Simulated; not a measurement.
# The cost of calculations on C2H3MgO

C2H3MgO (SMILES [CH3][Mg][C-]=O) has 7 atoms, and is taken here with a charge of −1 and with spin multiplicity 1. A run at the CCSD(T)/def2-TZVPPD level (200 basis functions) needed 2.3 min, on 2 threads of an Arm Neoverse V2. Every run below took under five minutes.

Neighbour distances: Mg–C 2.19 to 2.69 Å, C–O 1.15 Å, C–H 1.10 Å. Single points, computed with an electronic-structure code. Settings: def2-TZVPPD (200 functions). Each run used 2 threads of an Arm Neoverse V2.
- PBE-D4: 4.1 s; energy −353.05742 hartree
- r²SCAN-D4: 8.5 s; energy −353.24233 hartree
- B3LYP-D4: 4.1 s; energy −353.39361 hartree
- PBE0-D4: 3.9 s; energy −353.07129 hartree, HOMO–LUMO gap 2.08 eV
- ωB97M-V: 15 s; energy −353.28270 hartree
- CCSD(T) (4 frozen orbitals): 2.3 min; energy −352.79869 hartree, correlation energy −0.82623 hartree

With matching settings and hardware, r²SCAN-D4 took about 2.1 times as long as PBE-D4, ωB97M-V about 3.5 times and CCSD(T) about 33 times. The highest filled level lies above zero in at least one run, where the extra charge is then held only by the finite basis.

The CCSD(T) run was launched with `dft run in.yaml --threads 2 --pin off --events-out ev --progress --plain --max-ram 4352MiB`.

Each time is the wall time of a single run on a host shared with other jobs, which makes it rough. The program was a development build of December 2026, and later builds may differ in speed. Unless noted, its times include a search for a lower state from other starts. The results hold for the settings shown, and need not be converged.
